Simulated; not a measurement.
# C5H4BNO at 3 levels of theory: results, times and hardware

C5H4BNO (SMILES Bc1cc(C#N)co1) has 12 atoms, and is taken here as neutral and with spin multiplicity 1. A run at the CCSD(T)/def2-SVP level (132 basis functions) finished in 14 s, on 2 threads of an Intel Xeon 6975P-C (Granite Rapids). Every run below took under a minute.

Neighbour distances include: C–O 1.32 to 1.39 Å, C–N 1.16 Å, C–C 1.38 to 1.43 Å, B–C 1.52 Å. Single points, computed with an electronic-structure code. Hardware for each run: 2 threads of an Intel Xeon 6975P-C (Granite Rapids).

| Method | Basis | Energy (hartree) | Correlation energy (hartree) | Wall time | Notes |
| --- | --- | --- | --- | --- | --- |
| MP2 | def2-TZVPP (304 functions) | −347.03086 | −1.28207 | 8.4 s | 8 frozen orbitals |
| CCSD(T) | def2-SVP (132 functions) | −346.48785 | −1.13252 | 14 s | 8 frozen orbitals |

No ratio is drawn from the two times, since the runs differ in settings.

Another geometry was used too. Neighbour distances include: C–O 1.32 to 1.37 Å, C–N 1.15 Å, C–C 1.38 to 1.41 Å, B–C 1.53 Å. Single point, run with an electronic-structure code. Settings: def2-SVP (132 functions); no search from other starts. r²SCAN-D4 took 1.4 s on 2 threads of an Intel Xeon 6975P-C (Granite Rapids). Result: energy −347.25219 hartree, HOMO–LUMO gap 3.93 eV.

The CCSD(T)/def2-SVP run was launched with `dft run input.yaml --threads 2 --pin off --max-ram 5220MiB --events-out events.jsonl --progress --plain --runs-dir runs`.

Times are wall-clock times, each measured once on a shared host, where other jobs can slow it. The program was a development build of December 2026, and later builds may differ in speed. Unless noted, its times include a search for a lower state from other starts. Results belong to these settings; their convergence is not shown here.
